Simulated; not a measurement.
# CH2B2F: results and run times by method

CH2B2F (SMILES [BH2-]=C=BF) has 6 atoms, and is taken here with a charge of −1 and with spin multiplicity 1. A run at the CCSD(T)/def2-SVPD level (99 basis functions) finished in 29 s, on 1 thread of an AMD EPYC (Zen 3). Every run below took under a minute.

Neighbour distances: B–F 1.34 Å, B–C 1.35 to 1.46 Å, B–H 1.24 Å. Single points, run with an electronic-structure code. Each one ran with 1 thread of an AMD EPYC (Zen 3).
- MP2 (def2-TZVPPD, 185 functions; 4 frozen orbitals): 13 s; energy −188.51587 hartree, correlation energy −0.61795 hartree
- CCSD(T) (def2-SVPD, 99 functions; 4 frozen orbitals): 29 s; energy −188.23627 hartree, correlation energy −0.55594 hartree

No cost ratio is given, since the runs differ in settings. A busy host probably lengthened the run of CCSD(T)/def2-SVPD.

Another geometry was used too. Neighbour distances: B–F 1.38 Å, B–C 1.34 to 1.45 Å, B–H 1.22 Å. Single point, run with an electronic-structure code. Settings: def2-SVPD (99 functions); no search from other starts. r²SCAN-D4 took 4.5 s on 1 thread of an AMD EPYC (Zen 3). Result: energy −188.62000 hartree.

The CCSD(T)/def2-SVPD run was launched with `dft run input.yaml --threads 1 --pin off --max-ram 2610MiB --events-out events.jsonl --progress --plain --runs-dir runs`.

Each time is the wall time of a single run on a shared host, where other jobs can slow it. The times of the program are those of a development build of December 2026. Unless noted, its times include a search for a lower state from other starts. The results hold for the settings shown, and need not be converged.
